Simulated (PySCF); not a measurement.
The cost of calculations on C6H9NS

C6H9NS (SMILES CC#CC(=S)N(C)C) has 17 atoms, and is taken here as neutral and with spin multiplicity 1. An NMR calculation at the PBE0/pcSseg-1 level (188 basis functions) took 35 s in PySCF, on 1 thread of an Arm Neoverse V1. Every run below took under a minute.

Neighbour distances: C–S 1.66 Å, C–N 1.34 to 1.44 Å, C–C 1.21 to 1.44 Å, C–H 1.09 Å. NMR calculations, computed with PySCF 2.14.0 (with in-house routines). Settings: density fitting. Each run used 1 thread of an Arm Neoverse V1.

Method  Basis                     Mean C shielding (ppm)  Mean H shielding (ppm)  HOMO–LUMO gap (eV)  Wall time  Notes
BLYP    pcSseg-1 (188 functions)  100.9                   28.47                   2.63                23 s       continuum solvent, tetrahydrofuran
PW91    pcSseg-0 (94 functions)   112.4                   29.93                   2.56                19 s       also field gradients and a triplet excitation
PBE0    pcSseg-1 (188 functions)  109.0                   28.56                   4.40                35 s       also field gradients and a triplet excitation

No ratio to BLYP/pcSseg-1 is drawn for PBE0/pcSseg-1, since the runs differ in settings.

Each time is the wall time of a single run on a shared host, where other jobs can slow it. Results belong to these settings; their convergence is not shown here.
